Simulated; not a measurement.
# Li4MoO5: results and run times by method

The system is a crystal of composition Li4MoO5. A relaxation of cell and atoms at the r²SCAN+rVV10 level (10 atoms, 10×10×10 k mesh) finished in 2.1 min, on 4 threads of an Intel Xeon Platinum 8259CL (Cascade Lake). Every run below took under five minutes.

Starting cell: 10 atoms, space group I4/mmm, edges of 11.480 Å, angles of 165.4°, 165.4° and 20.7°, 9.64 Å³ per atom. Relaxation of cell and atoms, computed with an electronic-structure code. Further output: fields on a grid. Settings: plane waves to 500 eV with PAW; a 10×10×10 k mesh; no spin polarisation. r²SCAN+rVV10 took 2.1 min on 4 threads of an Intel Xeon Platinum 8259CL (Cascade Lake). Result: relaxed volume 9.60 Å³/atom, no gap.

Starting cell: 10 atoms, space group I4/mmm, edges of 10.448 Å, angles of 163.9°, 163.9° and 22.8°, 8.76 Å³ per atom. Relaxation of cell and atoms, computed with an electronic-structure code. Settings: plane waves to 420 eV with PAW; a 10×10×10 k mesh; no spin polarisation. PBEsol took 72 s on 4 threads of an Intel Xeon Platinum 8259CL (Cascade Lake). Result: relaxed volume 9.64 Å³/atom, no gap.

The r²SCAN+rVV10 run was launched with `dft run input.yaml --threads 4 --pin off --max-ram 4608MiB --backend cpu --events-out ev --progress --plain --runs-dir out`.

Each time is the wall time of a single run on a shared host, where other jobs can slow it. The program was a development build of December 2026, and later builds may differ in speed. The results hold for the settings shown, and need not be converged.
